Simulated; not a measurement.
# The cost of calculations on CH3FOTe

CH3FOTe (SMILES OC(F)[TeH]) has 7 atoms, and is taken here as neutral and with spin multiplicity 1. A run at the CCSD(T)/def2-TZVPP level (185 basis functions) finished in 77 s, on 2 threads of an AMD EPYC 9R14 (Zen 4). Every run below took under five minutes.

Neighbour distances include: C–Te 2.19 Å, C–F 1.37 Å, C–O 1.36 Å, Te–H 1.66 Å. Single points, computed with an electronic-structure code. Settings: core potential. Each one ran with 2 threads of an AMD EPYC 9R14 (Zen 4).

| Method | Basis | Energy (hartree) | Correlation energy (hartree) | HOMO–LUMO gap (eV) | Dipole (D) | Wall time | Notes |
| --- | --- | --- | --- | --- | --- | --- | --- |
| BLYP-D4 | def2-TZVPP (185 functions) | −483.00199 | – | 3.51 | – | 1.4 s |  |
| revPBE-D4 | def2-TZVPP (185 functions) | −483.07109 | – | 3.62 | – | 1.4 s |  |
| B97M-V | def2-TZVPP (185 functions) | −483.00631 | – | 4.00 | – | 6.0 s |  |
| r²SCAN-D4 | def2-TZVPP (185 functions) | −483.08411 | – | 4.02 | 0.57 | 3.3 s | also forces |
| HF | def2-TZVPP (185 functions) | −480.98579 | – | – | – | 2.3 s | unrestricted |
| HSE06-D4 | def2-TZVPP (185 functions) | −482.86040 | – | 4.71 | – | 2.1 s |  |
| LC-ωPBE | def2-TZVPP (185 functions) | −482.98965 | – | 10.20 | – | 1.8 s |  |
| PBE0-D4 | def2-TZVPP (185 functions) | −482.87178 | – | 5.48 | – | 2.0 s |  |
| PBE-QIDH | def2-TZVPP (185 functions) | −482.67408 | – | – | – | 4.1 s | 7 frozen orbitals |
| MP2 | def2-QZVPP (343 functions) | −482.33835 | −1.34106 | – | – | 11 s | 7 frozen orbitals |
| RPA@PBE | def2-TZVPP (185 functions) | −482.54347 | −1.61126 | – | – | 3.7 s | 7 frozen orbitals |
| CCSD(T) | def2-TZVPP (185 functions) | −482.13637 | −1.15057 | – | – | 77 s | 7 frozen orbitals |

At the same numerical settings on the same kind of machine, PBE-QIDH/def2-TZVPP took about 2.8 times as long as BLYP-D4/def2-TZVPP, RPA@PBE/def2-TZVPP about 2.5 times and CCSD(T)/def2-TZVPP about 53 times. No ratio to BLYP-D4/def2-TZVPP is drawn for r²SCAN-D4/def2-TZVPP or MP2/def2-QZVPP, since the runs differ in settings.

The CCSD(T)/def2-TZVPP run was launched with `dft run in.yaml --threads 2 --pin off --events-out ev --progress --plain --max-ram 4352MiB`.

Times are wall-clock times, each measured once on a host shared with other jobs, which makes it rough. The program was a development build of December 2026, and later builds may differ in speed. Unless noted, its times include a search for a lower state from other starts. The results hold for the settings shown, and need not be converged.
